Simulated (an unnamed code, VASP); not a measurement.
# How long does G₀W₀@PBE take for Ba2TeS?

The system is a crystal of composition Ba2TeS. A run at the G₀W₀@PBE level (4 atoms, 4×4×2 k mesh) took 38 min in VASP, with 1 MPI rank on an AMD EPYC (Zen 5).

Cell: 4 atoms, space group P4/mmm, edges of 4.793, 4.793 and 6.784 Å, angles of 90°, 38.96 Å³ per atom. Single points, computed with VASP 6.6.1. Settings: no spin polarisation.

| Method | Basis | k mesh | Gap (eV) | Pressure (GPa) | Wall time | Hardware | Notes |
| --- | --- | --- | --- | --- | --- | --- | --- |
| PBE | PAW (Ba_sv, S, Te), 520 eV | 6×6×4 | 1.70 | 0.4 | 66 s | 1 MPI rank, AMD EPYC (Zen 5) | also forces and stress |
| r²SCAN | PAW (Ba_sv, S, Te), 520 eV | 6×6×4 | 2.06 | 0.4 | 4.7 min | 1 MPI rank, AMD EPYC (Zen 5) | also forces and stress |
| HSE06 | PAW (Ba_sv, S, Te), 520 eV | 4×4×2 | 2.47 | 0.2 | 28 min | 1 MPI rank, AMD EPYC 9R45 (Zen 5) | also forces and stress |
| G₀W₀@PBE | PAW (Ba_sv_GW, S_GW, Te_GW), 500 eV | 4×4×2 | 2.70 | – | 38 min | 1 MPI rank, AMD EPYC (Zen 5) | 269 bands; screening to 80 eV; PRECFOCK = Fast |
| G₀W₀@PBEsol | PAW (Ba_sv_GW, S_GW, Te_GW), 500 eV | 2×2×2 | 2.44 | – | 13 min | 1 MPI rank, AMD EPYC (Zen 5) | 223 bands; screening to 60 eV; PRECFOCK = Fast |
| G₀W₀@r²SCAN | PAW (Ba_sv_GW, S_GW, Te_GW), 500 eV | 4×4×2 | 2.83 | – | 40 min | 1 MPI rank, AMD EPYC (Zen 5) | 223 bands; screening to 60 eV; PRECFOCK = Fast |

On like hardware and at like settings, r²SCAN took about 4.3 times as long as PBE. No ratio to PBE is drawn for the other higher levels, since the runs differ in hardware or settings. The gap is 0.36 eV wider with r²SCAN than with PBE. The 2.70 eV of G₀W₀@PBE is a quasiparticle gap; its starting point has 1.77 eV. The times of r²SCAN and HSE06 include a first step with PBE, which took 53 s and 22 s. Of the 40 min for G₀W₀@r²SCAN, the GW step itself took 11 min.

The cell is the same as above. Single points, computed with the unnamed code. Settings: no spin polarisation.

| Method | Basis | k mesh | Gap (eV) | Pressure (GPa) | Notes |
| --- | --- | --- | --- | --- | --- |
| PBE | PAW, 420 eV | 6×6×4 | 1.79 | 0.1 | also forces, stress and bands on a path |
| r²SCAN | PAW, 500 eV | 4×4×4 | 2.14 | 0.0 | also forces and stress |
| HSE06 | PAW, 420 eV | 4×4×2 | 2.53 | −0.1 | also forces, stress and bands on a path |
| G₀W₀@PBE | PAW, 420 eV | 4×4×2 | 2.85 | – | 586 empty bands; screening to 140 eV; contour deformation |

No ratio to PBE is drawn for r²SCAN, HSE06 or G₀W₀@PBE, since the runs differ in hardware or settings. The 2.85 eV of G₀W₀@PBE is a quasiparticle gap; its starting point has 1.78 eV.

Starting cell: 4 atoms, space group P4/mmm, edges of 4.796, 4.796 and 6.789 Å, angles of 90°, 39.04 Å³ per atom. Relaxation of cell and atoms, computed with VASP 6.6.1. Settings: plane waves to 600 eV with PAW (Ba_sv, S, Te); a 6×6×4 k mesh; no spin polarisation. r²SCAN took 31 min with 1 MPI rank on an Intel Xeon Platinum 8259CL (Cascade Lake). Result: relaxed volume 39.40 Å³/atom, gap 2.08 eV.

The time of r²SCAN includes a first step with PBE, which took 2.8 min.

Each step of the G₀W₀@PBE (VASP) run was launched with `mpirun -np 1 vasp_std > vasp.out`.

Times are wall-clock times, each measured once on a shared host, where other jobs can slow it. Gaps are read on the k mesh, which can miss the band edges. Results belong to these settings; their convergence is not shown here.
